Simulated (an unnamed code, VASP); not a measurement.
# Si7C6H12 at 2 levels of theory: results, times and hardware

The system is a wire of composition Si7C6H12. A run at the HSE06 level (25 atoms, 1×1×6 k mesh) took 20 s in the unnamed code, on one NVIDIA H100 GPU and 2 threads of an AMD EPYC 7R13 (Zen 3).

Cell: 25 atoms, edges of 18.200, 18.200 and 3.081 Å, angles of 90°. Single point with forces, populations and analysis of states, computed with the unnamed code. Settings: plane waves to 420 eV with PAW; a 1×1×6 k mesh; no spin polarisation. HSE06 took 20 s on one NVIDIA H100 GPU and 2 threads of an AMD EPYC 7R13 (Zen 3). Result: gap 4.14 eV, largest force 0.486 eV/Å.

The cell is the same as above. Single point with forces and stress, run with VASP 6.6.1. Settings: plane waves to 520 eV with PAW (C, H, Si); a 1×1×8 k mesh; no spin polarisation. PBEsol result: gap 2.97 eV, largest force 0.042 eV/Å.

The HSE06 run was launched with `dft run in.yaml --threads 2 --pin off --max-ram 19000MiB --runs-dir r --events-out ev --progress --plain --backend cuda --devices 0, --max-vram 18GiB`.

Times are wall-clock times, each measured once on a host shared with other jobs, which makes it rough. Other jobs may have used the GPU too. The unnamed code was a development build of December 2026, and later builds may differ in speed. Gaps lie between the cell's highest filled and lowest empty level on the k mesh. Results belong to these settings; their convergence is not shown here.
